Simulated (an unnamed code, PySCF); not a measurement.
C6H12O: results and run times by method

C6H12O (SMILES CC1CCOCC1) has 19 atoms, and is taken here as neutral and with spin multiplicity 1. A run at the CCSD(T)/def2-SVP level (158 basis functions) finished in 14 s in the unnamed code, on 4 threads of an Intel Xeon 6975P-C (Granite Rapids).

Neighbour distances: C–O 1.41 Å, C–C 1.53 Å, C–H 1.09 to 1.10 Å. NMR calculations, run with PySCF 2.14.0 (with in-house routines). Settings: density fitting. Hardware for each run: 1 thread of an Arm Neoverse V2.

Method  Basis                     Mean C shielding (ppm)  Mean H shielding (ppm)  HOMO–LUMO gap (eV)
BP86    pcSseg-1 (179 functions)  133.1                   29.61                   6.52
PBE0    MINI (47 functions)       186.5                   29.17                   11.82

Another geometry was used too. Neighbour distances: C–O 1.41 Å, C–C 1.53 to 1.54 Å, C–H 1.10 to 1.11 Å. Single points, run with the unnamed code. Hardware for each run: 4 threads of an Intel Xeon 6975P-C (Granite Rapids).

Method   Basis                       Energy (hartree)  Correlation energy (hartree)  Wall time  Notes
MP2      def2-TZVPP (385 functions)  −310.43755        −1.27212                      6.9 s      7 frozen orbitals
CCSD(T)  def2-SVP (158 functions)    −309.96930        −1.14634                      14 s       7 frozen orbitals

No ratio is drawn from the two times, since the runs differ in settings.

Neighbour distances: C–O 1.41 Å, C–C 1.53 Å, C–H 1.09 to 1.10 Å. Single point, computed with the unnamed code. Settings: def2-SVP (158 functions); no search from other starts. r²SCAN-D4 took 1.2 s on 4 threads of an Intel Xeon 6975P-C (Granite Rapids). Result: energy −310.66801 hartree.

The CCSD(T)/def2-SVP run was launched with:
    dft run input.yaml --threads 4 --pin off --max-ram 8700MiB --events-out events.jsonl --progress --plain --runs-dir runs

Each time is the wall time of a single run on a shared host, where other jobs can slow it. The times of the unnamed code are those of a development build of December 2026. Unless noted, its times include a search for a lower state from other starts. Results belong to these settings; their convergence is not shown here.
